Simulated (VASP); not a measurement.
# How long does r²SCAN take for SiC4Bi?

The system is a crystal of composition SiC4Bi. A run at the r²SCAN level (6 atoms, 18×18×4 k mesh) took 22 min in VASP, with 1 MPI rank on an Intel Xeon.

Cell: 6 atoms, space group P6/mmm, edges of 2.667, 2.667 and 17.856 Å, angles of 90°, 90° and 120°, 18.33 Å³ per atom. Single points with forces and stress, run with VASP 6.6.1. Settings: an 18×18×4 k mesh; no spin polarisation. Each one ran with 1 MPI rank on an Intel Xeon.

| Method | Basis | Gap (eV) | Pressure (GPa) | Largest force (eV/Å) | Wall time | Notes |
| --- | --- | --- | --- | --- | --- | --- |
| PBE | PAW (Bi_d, C, Si), 520 eV | none | 0.0 | 0.000 | 5.2 min | also fields on a grid |
| r²SCAN | PAW (Bi_d, C, Si), 660 eV | none | −2.0 | 0.006 | 22 min |  |

No ratio is drawn from the two times, since the runs differ in settings. The time of r²SCAN includes a first step with PBE, which took 6.2 min.

Each step of the r²SCAN run was launched with `mpirun -np 1 vasp_std > vasp.out`.

Times are wall-clock times, each measured once on a host shared with other jobs, which makes it rough. Results belong to these settings; their convergence is not shown here.
